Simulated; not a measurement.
# The cost of calculations on LiGe64

The system is a supercell of composition LiGe64 with a charge of +1 per cell. A run at the HSE06 level (65 atoms, 1×1×1 k mesh) finished in 1.8 min, on one NVIDIA H100 GPU and 2 threads of an AMD EPYC 7R13 (Zen 3). Every run below took under five minutes.

Cell: 65 atoms, edges of 11.351 Å, angles of 90°, 22.50 Å³ per atom. Single points with forces, populations and analysis of states, run with an electronic-structure code. Settings: no spin polarisation. Each run used one NVIDIA H100 GPU and 2 threads of an AMD EPYC 7R13 (Zen 3).

| Method | Basis | k mesh | Gap (eV) | Largest force (eV/Å) | Wall time | Notes |
| --- | --- | --- | --- | --- | --- | --- |
| PBE | PAW, 420 eV | 1×1×1 shifted | 0.58 | 0.016 | 6.2 s | symmetry off |
| PBEsol | PAW, 420 eV | 1×1×1 | 0.01 | 0.238 | 6.0 s |  |
| r²SCAN | PAW, 500 eV | 1×1×1 shifted | 0.91 | 0.036 | 12 s | symmetry off |
| HSE06 | PAW, 420 eV | 1×1×1 | 0.81 | 0.228 | 1.8 min |  |

No ratio to PBE is drawn for r²SCAN or HSE06, since the runs differ in settings. From PBEsol to HSE06 the gap goes from 0.01 to 0.81 eV.

The HSE06 run was launched with `dft run in.yaml --threads 2 --pin off --max-ram 19000MiB --runs-dir r --events-out ev --progress --plain --backend cuda --devices 0, --max-vram 18GiB`.

Times are wall-clock times, each measured once on a host shared with other jobs, which makes it rough. Other jobs may have used the GPU too. The times of the program are those of a development build of December 2026. Gaps lie between the cell's highest filled and lowest empty level on the k mesh. Results belong to these settings; their convergence is not shown here.
